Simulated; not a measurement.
# Timings for ZnGe24: PBEsol and HSE06

The system is a supercell of composition ZnGe24 with a charge of +2 per cell. A run at the HSE06 level (25 atoms, 1×1×1 shifted k mesh) finished in 9.4 s, on one NVIDIA H100 GPU and 4 threads of an AMD EPYC 7R13 (Zen 3). Every run below took under ten seconds.

Cell: 25 atoms, edges of 8.026, 8.026 and 12.040 Å, angles of 60°, 21.94 Å³ per atom. Single point with forces, populations and analysis of states, run with an electronic-structure code. Settings: plane waves to 420 eV with PAW; a 1×1×1 shifted k mesh; no spin polarisation; symmetry off. HSE06 took 9.4 s on one NVIDIA H100 GPU and 4 threads of an AMD EPYC 7R13 (Zen 3). Result: largest force 0.165 eV/Å.

At one k point in this cell, the results of HSE06 may be off.

Starting cell: 25 atoms, edges of 8.026, 8.026 and 12.040 Å, angles of 60°, 21.94 Å³ per atom. Its atoms' positions may differ from those above. Relaxation of the atoms, computed with an electronic-structure code. Further output: populations. Settings: plane waves to 420 eV with PAW; a 1×1×1 shifted k mesh; no spin polarisation; symmetry off. PBEsol took 6.3 s on one NVIDIA H100 GPU and 4 threads of an AMD EPYC 7R13 (Zen 3). Result: gap 0.77 eV.

The HSE06 run was launched with `dft run in.yaml --threads 4 --pin off --max-ram 42750MiB --runs-dir r --events-out ev --progress --plain --backend cuda --devices 0, --max-vram 37GiB`.

Each time is the wall time of a single run on a host shared with other jobs, which makes it rough. Other jobs may have used the GPU too. The times of the program are those of a development build of December 2026. Gaps lie between the cell's highest filled and lowest empty level on the k mesh. The 1×1×1 mesh is coarse, and a denser one would cost more. The results hold for the settings shown, and need not be converged.
